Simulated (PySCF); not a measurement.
# What HF and TPSSh cost for PbH2OI3

PbH2OI3 has 7 atoms, and is taken here with a charge of −1 and with spin multiplicity 1. A run at the TPSSh level (128 basis functions) took 15 s in PySCF, on 2 threads of an Arm Neoverse V1, building on an earlier run.

Neighbour distances: Pb–I 2.97 to 3.02 Å, O–H 0.97 Å. No bond of normal length joins PbI3 and H2O, which come within 3.02 Å. Single points with forces, run with PySCF 2.14.0. Settings: Pb def2-SVP with ECP60, I def2-SVP with ECP28, O def2-SVP, H def2-SVP (128 functions); density fitting; started from an earlier run. Hardware for each run: 2 threads of an Arm Neoverse V1.

| Method | Energy (hartree) | HOMO–LUMO gap (eV) | Wall time |
| --- | --- | --- | --- |
| HF | −1158.02404 | 9.33 | 8.0 s |
| TPSSh | −1162.28669 | 4.00 | 15 s |

No ratio is drawn from the two times, because of a start from an earlier run.

The TPSSh run was launched with `OMP_NUM_THREADS=2 python run.py`.

Each time is the wall time of a single run on a shared host, where other jobs can slow it. Results belong to these settings; their convergence is not shown here.
